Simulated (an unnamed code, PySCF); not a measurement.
# C4H6F2O2S at 3 levels of theory: results, times and hardware

C4H6F2O2S (SMILES O=S1COCC(F)C1F) has 15 atoms, and is taken here as neutral and with spin multiplicity 1. An NMR calculation at the PBE0/pcseg-1 level (160 basis functions) finished in PySCF.

Neighbour distances include: S–O 1.45 Å, C–S 1.90 Å, C–F 1.35 to 1.38 Å, C–O 1.38 to 1.40 Å. Single points, computed with the unnamed code. Each run used 4 threads of an Arm Neoverse V1.
- r²SCAN-D4 (def2-SVP, 160 functions; no search from other starts): 2.5 s; energy −903.48189 hartree
- HF (STO-3G, 55 functions): 0.28 s; energy −889.86929 hartree

No ratio is drawn from the two times, since the runs differ in settings.

Another geometry was used too. Neighbour distances include: S–O 1.45 Å, C–S 1.88 to 1.90 Å, C–F 1.36 to 1.38 Å, C–O 1.39 to 1.41 Å. NMR calculation, computed with PySCF 2.14.0 (with in-house routines). Settings: pcseg-1 (160 functions); density fitting; PBE0. Result: mean C shielding 107.1 ppm, mean H shielding 27.14 ppm, HOMO–LUMO gap 7.08 eV.

The r²SCAN-D4/def2-SVP run was launched with `dft run input.yaml --threads 4 --pin off --max-ram 7830MiB --events-out events.jsonl --progress --plain --runs-dir runs`.

Times are wall-clock times, each measured once on a shared host, where other jobs can slow it. The times of the unnamed code are those of a development build of December 2026. Unless noted, its times include a search for a lower state from other starts. The results hold for the settings shown, and need not be converged.
